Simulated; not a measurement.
# What r²SCAN and CCSD(T) cost for C4H5FO3S

C4H5FO3S (SMILES O=C(O)COC(=S)CF) has 14 atoms, and is taken here as neutral and with spin multiplicity 1. A run at the CCSD(T)/def2-SVP level (155 basis functions) needed 64 s, on 4 threads of an Arm Neoverse V1. Every run below took under five minutes.

Neighbour distances include: C–S 1.63 Å, C–F 1.36 Å, C–O 1.20 to 1.41 Å, C–C 1.51 Å. Single points, run with an electronic-structure code. Each run used 4 threads of an Arm Neoverse V1.

| Method | Basis | Energy (hartree) | Correlation energy (hartree) | Wall time | Notes |
| --- | --- | --- | --- | --- | --- |
| MP2 | def2-TZVPP (360 functions) | −877.89794 | −1.75478 | 12 s | 13 frozen orbitals |
| CCSD(T) | def2-SVP (155 functions) | −876.90670 | −1.47602 | 64 s | 13 frozen orbitals |

No cost ratio is given, since the runs differ in settings.

Another geometry was used too. Neighbour distances include: C–S 1.62 Å, C–F 1.37 Å, C–O 1.20 to 1.42 Å, C–C 1.51 to 1.53 Å. Single point, run with an electronic-structure code. Settings: def2-SVP (155 functions); no search from other starts. r²SCAN-D4 took 2.2 s on 4 threads of an Arm Neoverse V1. Result: energy −878.36540 hartree.

The CCSD(T)/def2-SVP run was launched with `dft run input.yaml --threads 4 --pin off --max-ram 7830MiB --events-out events.jsonl --progress --plain --runs-dir runs`.

Times are wall-clock times, each measured once on a host shared with other jobs, which makes it rough. The program was a development build of December 2026, and later builds may differ in speed. Unless noted, its times include a search for a lower state from other starts. The results hold for the settings shown, and need not be converged.
